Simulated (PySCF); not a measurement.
# How long does PBE0 take for C6H8N2S?

C6H8N2S (SMILES c1nc(C2CCC2)ns1) has 17 atoms, and is taken here as neutral and with spin multiplicity 1. An NMR calculation at the PBE0/pcSseg-1 level (200 basis functions) finished in 33 s in PySCF, on 1 thread of an Intel Xeon Platinum 8488C (Sapphire Rapids).

Neighbour distances include: N–S 1.63 Å, C–S 1.73 Å, C–N 1.29 to 1.36 Å, C–C 1.48 to 1.54 Å. NMR calculations with field gradients, run with PySCF 2.14.0 (with in-house routines). Settings: density fitting. Each one ran with 1 thread of an Intel Xeon Platinum 8488C (Sapphire Rapids).
- KT3 (def2-SVPD, 251 functions; also a triplet excitation): 81 s; mean C shielding 120.5 ppm, mean H shielding 28.33 ppm, HOMO–LUMO gap 4.49 eV
- PBE0 (pcSseg-1, 200 functions): 33 s; mean C shielding 106.9 ppm, mean H shielding 28.18 ppm, HOMO–LUMO gap 6.44 eV

No ratio is drawn from the two times, since the runs differ in settings.

Times are wall-clock times, each measured once on a shared host, where other jobs can slow it. Results belong to these settings; their convergence is not shown here.
